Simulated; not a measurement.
# CClOSi: results and run times by method

CClOSi (SMILES [C]1O[Si]1.[Cl]) has 4 atoms, and is taken here as neutral and with spin multiplicity 2. A run at the r²SCAN-D4/def2-SVP level (64 basis functions) finished in 8.7 s, on 1 thread of an AMD EPYC (Zen 3). Every run below took under ten seconds.

Neighbour distances: Si–O 1.86 Å, Si–C 1.92 Å, C–O 1.24 Å. No bond of normal length joins COSi and Cl, which come within 2.28 Å. Single points, computed with an electronic-structure code. Settings: unrestricted. Each one ran with 1 thread of an AMD EPYC (Zen 3).

| Method | Basis | Energy (hartree) | Wall time | Notes |
| --- | --- | --- | --- | --- |
| r²SCAN-D4 | def2-SVP (64 functions) | −862.38253 | 8.7 s | no search from other starts |
| HF | STO-3G (28 functions) | −851.22832 | 8.4 s |  |

No ratio is drawn from the two times, since the runs differ in settings. ⟨S²⟩ of the unrestricted determinant reaches 1.74, against 0.75 for a pure spin state.

The r²SCAN-D4/def2-SVP run was launched with `dft run input.yaml --threads 1 --pin off --max-ram 2610MiB --events-out events.jsonl --progress --plain --runs-dir runs`.

Times are wall-clock times, each measured once on a shared host, where other jobs can slow it. The program was a development build of December 2026, and later builds may differ in speed. Unless noted, its times include a search for a lower state from other starts. Results belong to these settings; their convergence is not shown here.
